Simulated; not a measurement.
# Mg7CdO8 at 2 levels of theory: results, times and hardware

The system is a periodic cell of composition Mg7CdO8. A run at the HSE06 level (64 atoms, 1×1×1 shifted k mesh) took 49 s, on one NVIDIA H100 GPU and 2 threads of an AMD EPYC 7R13 (Zen 3). Every run below took under a minute.

Cell: 64 atoms, space group Pmmn, edges of 8.592 Å, angles of 90°, 9.91 Å³ per atom. Single point with forces, populations and analysis of states, computed with an electronic-structure code. Settings: plane waves to 420 eV with PAW; a 1×1×1 shifted k mesh; no spin polarisation; symmetry off. HSE06 took 49 s on one NVIDIA H100 GPU and 2 threads of an AMD EPYC 7R13 (Zen 3). Result: gap 5.52 eV, largest force 0.071 eV/Å.

Starting cell: 64 atoms, space group P1, edges of 8.543 Å, angles of 90°, 9.74 Å³ per atom. Relaxation of the atoms and part of the cell, computed with an electronic-structure code. Further output: populations. Settings: plane waves to 420 eV with PAW; a 1×1×1 shifted k mesh; no spin polarisation; symmetry off. PBEsol took 37 s on one NVIDIA H100 GPU and 2 threads of an AMD EPYC 7R13 (Zen 3). Result: relaxed volume 9.91 Å³/atom, gap 3.80 eV.

The HSE06 run was launched with `dft run in.yaml --threads 2 --pin off --max-ram 30400MiB --runs-dir r --events-out ev --progress --plain --backend cuda --devices 0, --max-vram 18GiB`.

Each time is the wall time of a single run on a host shared with other jobs, which makes it rough. Other jobs may have used the GPU too. The times of the program are those of a development build of December 2026. Gaps are read on the k mesh, which can miss the band edges. The 1×1×1 mesh is coarse, and a denser one would cost more. The results hold for the settings shown, and need not be converged.
